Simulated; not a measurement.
Timings for GaAlSiH2O: HF and r²SCAN

GaAlSiH2O has 6 atoms, and is taken here with a charge of +1 and with spin multiplicity 2. A run at the r²SCAN-D4/def2-SVP level (92 basis functions) took 4.2 s, on 2 threads of an Arm Neoverse V2. Every run below took under ten seconds.

Neighbour distances: Ga–O 2.04 Å, Al–Si 2.44 Å, Si–O 1.70 Å, Al–O 1.85 Å. No bond of normal length joins GaAlSiO, H and H, which come within 0.88 Å. Single points, computed with an electronic-structure code. Settings: unrestricted. Each one ran with 2 threads of an Arm Neoverse V2.

Method     Basis                    Energy (hartree)  Wall time  Notes
r²SCAN-D4  def2-SVP (92 functions)  −2532.35930       4.2 s      no search from other starts
HF         STO-3G (43 functions)    −2500.39979       9.6 s

No ratio is drawn from the two times, since the runs differ in settings. ⟨S²⟩ of the unrestricted determinant reaches 1.80, against 0.75 for a pure spin state.

The r²SCAN-D4/def2-SVP run was launched with:
    dft run input.yaml --threads 2 --pin off --max-ram 4350MiB --events-out events.jsonl --progress --plain --runs-dir runs

Times are wall-clock times, each measured once on a shared host, where other jobs can slow it. The times of the program are those of a development build of December 2026. Unless noted, its times include a search for a lower state from other starts. The results hold for the settings shown, and need not be converged.
